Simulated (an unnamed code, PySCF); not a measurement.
# Timings for C6H16Si: PBE, RPA@PBE and more

C6H16Si has 23 atoms, and is taken here as neutral and with spin multiplicity 1. A run at the RPA@PBE/def2-TZVP level (319 basis functions) finished in 7.0 s in the unnamed code, on 4 threads of an Intel Xeon 6975P-C (Granite Rapids), building on an earlier run.

Neighbour distances: Si–C 1.89 Å, C–C 1.53 Å, Si–H 1.51 Å, C–H 1.10 to 1.11 Å. Single points, run with the unnamed code. Settings: no search from other starts. Each one ran with 4 threads of an Intel Xeon 6975P-C (Granite Rapids).

| Method | Basis | Energy (hartree) | Correlation energy (hartree) | HOMO–LUMO gap (eV) | Dipole (D) | Wall time | Notes |
| --- | --- | --- | --- | --- | --- | --- | --- |
| PBE-D4 | def2-TZVP (319 functions) | −527.39523 | – | 6.93 | 0.69 | 2.8 s | started from an earlier run; also forces |
| r²SCAN-D4 | def2-TZVP (319 functions) | −527.70371 | – | 7.74 | – | 3.5 s | started from an earlier run |
| HF | STO-3G (55 functions) | −519.42227 | – | 22.72 | – | 0.20 s |  |
| B3LYP-D4 | def2-TZVP (319 functions) | −527.94706 | – | 8.49 | – | 3.4 s | started from an earlier run |
| PBE0-D4 | def2-TZVP (319 functions) | −527.47465 | – | 8.99 | – | 4.5 s | started from an earlier run |
| ωB97M-V | def2-TZVP (319 functions) | −527.70408 | – | 12.60 | – | 8.5 s | started from an earlier run |
| MP2 | def2-TZVP (319 functions) | −526.71983 | −1.14982 | – | – | 4.1 s | 11 frozen orbitals; started from an earlier run |
| RPA@PBE | def2-TZVP (319 functions) | −527.47435 | −1.97420 | – | – | 7.0 s | 11 frozen orbitals; started from an earlier run |

No ratio to PBE-D4/def2-TZVP is drawn for the higher levels, since the runs differ in settings.

Another geometry was used too. Neighbour distances: Si–C 1.91 Å, C–C 1.52 Å, Si–H 1.48 Å, C–H 1.09 Å. NMR calculations, run with PySCF 2.14.0 (with in-house routines). Settings: pcSseg-1 (206 functions); density fitting. Each run used 1 thread of an Arm Neoverse V2.

| Method | Mean C shielding (ppm) | Mean H shielding (ppm) | HOMO–LUMO gap (eV) | Notes |
| --- | --- | --- | --- | --- |
| revPBE | 172.6 | 30.63 | 7.28 |  |
| ωB97X-D | 179.2 | 30.75 | 12.95 | continuum solvent, acetonitrile |

The RPA@PBE/def2-TZVP run was launched with `dft run in.yaml --threads 4 --pin off --events-out ev --progress --plain --max-ram 4787MiB`.

Each time is the wall time of a single run on a shared host, where other jobs can slow it. The times of the unnamed code are those of a development build of December 2026. The results hold for the settings shown, and need not be converged.
